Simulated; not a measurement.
What PBE and r²SCAN cost for Li7Sn3

The system is a crystal of composition Li7Sn3. A relaxation of cell and atoms at the r²SCAN level (20 atoms, 4×8×4 k mesh) finished in 4.1 min, on 4 threads of an Arm Neoverse V1. Every run below took under five minutes.

Starting cell: 20 atoms, space group P2_1/m, edges of 8.505, 4.697 and 9.389 Å, angles of 90°, 106° and 90°, 18.03 Å³ per atom. Relaxations of cell and atoms, computed with an electronic-structure code. Settings: a 4×8×4 k mesh; no spin polarisation. Each one ran with 4 threads of an Arm Neoverse V1.

Method  Basis        Relaxed volume (Å³/atom)  Gap (eV)  Wall time
PBE     PAW, 420 eV  18.36                     none      3.5 min
r²SCAN  PAW, 500 eV  18.23                     none      4.1 min

No ratio is drawn from the two times, since the runs differ in settings.

The r²SCAN run was launched with:
    dft run input.yaml --threads 4 --pin off --max-ram 8192MiB --backend cpu --events-out ev --progress --plain --runs-dir out

Times are wall-clock times, each measured once on a shared host, where other jobs can slow it. The times of the program are those of a development build of December 2026. The results hold for the settings shown, and need not be converged.
